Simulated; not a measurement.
# How long does HSE06 take for TiSiO4?

The system is a crystal of composition TiSiO4. A run at the HSE06 level (12 atoms, 4×4×2 k mesh) finished in 83 s, on one NVIDIA H100 GPU and 2 threads of an AMD EPYC 7R13 (Zen 3). Every run below took under five minutes.

Cell: 12 atoms, space group C2/m, edges of 5.264, 5.264 and 7.199 Å, angles of 110.1°, 110.1° and 40.1°, 9.97 Å³ per atom. Single points with forces, stress and bands on a path, computed with an electronic-structure code. Settings: no spin polarisation. Each one ran with one NVIDIA H100 GPU and 2 threads of an AMD EPYC 7R13 (Zen 3).

| Method | Basis | k mesh | Gap (eV) | Pressure (GPa) | Largest force (eV/Å) | Wall time |
| --- | --- | --- | --- | --- | --- | --- |
| PBE | PAW, 420 eV | 8×8×4 | 2.69 | 6.4 | 0.234 | 29 s |
| r²SCAN | PAW, 500 eV | 8×8×4 | 3.06 | 0.0 | 0.004 | 30 s |
| HSE06 | PAW, 420 eV | 4×4×2 | 4.28 | −2.2 | 0.259 | 83 s |
| PBE0 | PAW, 420 eV | 4×4×2 | 5.05 | −2.2 | 0.261 | 2.2 min |

No ratio to PBE is drawn for r²SCAN, HSE06 or PBE0, since the runs differ in settings. A busy host probably lengthened these runs.

Starting cell: 12 atoms, space group C2/m, edges of 5.326, 5.326 and 7.254 Å, angles of 110°, 110° and 40°, 10.26 Å³ per atom. Relaxation of cell and atoms, computed with an electronic-structure code. Settings: plane waves to 500 eV with PAW; an 8×8×4 k mesh; no spin polarisation. r²SCAN took 80 s on one NVIDIA H100 GPU and 2 threads of an AMD EPYC 7R13 (Zen 3). Result: relaxed volume 9.97 Å³/atom, gap 3.06 eV.

A busy host probably lengthened the run of r²SCAN.

Each time is the wall time of a single run on a host shared with other jobs, which makes it rough. Other jobs may have used the GPU too. The program was a development build of December 2026, and later builds may differ in speed. Gaps are read on the k mesh, which can miss the band edges. Results belong to these settings; their convergence is not shown here.
